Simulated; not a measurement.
CH2CaNaS at 2 levels of theory: results, times and hardware

CH2CaNaS has 6 atoms, and is taken here with a charge of −1 and with spin multiplicity 3, which need not be its ground state. A run at the PBE0/def2-TZVPD level (172 basis functions) needed 13 s, on 2 threads of an Arm Neoverse V2. Every run below took under a minute.

Neighbour distances include: Ca–S 2.63 Å, Na–Ca 3.17 Å, Na–S 2.66 Å, Ca–C 2.39 Å. Single point, computed with an electronic-structure code. Settings: def2-TZVPD (172 functions); unrestricted. PBE0 took 13 s on 2 threads of an Arm Neoverse V2. Result: energy −1276.97841 hartree.

Another geometry was used too. Neighbour distances include: Ca–S 2.63 Å, Na–Ca 3.18 Å, Na–S 2.68 Å, Ca–C 2.39 Å. Single point, run with an electronic-structure code. Settings: def2-SVPD (108 functions); unrestricted; no search from other starts. r²SCAN-D4 took 5.4 s on 2 threads of an Arm Neoverse V2. Result: energy −1277.01957 hartree.

The PBE0/def2-TZVPD run was launched with:
    dft run input.yaml --threads 2 --pin off --max-ram 4350MiB --events-out events.jsonl --progress --plain --runs-dir runs

Each time is the wall time of a single run on a shared host, where other jobs can slow it. The program was a development build of December 2026, and later builds may differ in speed. Unless noted, its times include a search for a lower state from other starts. Results belong to these settings; their convergence is not shown here.
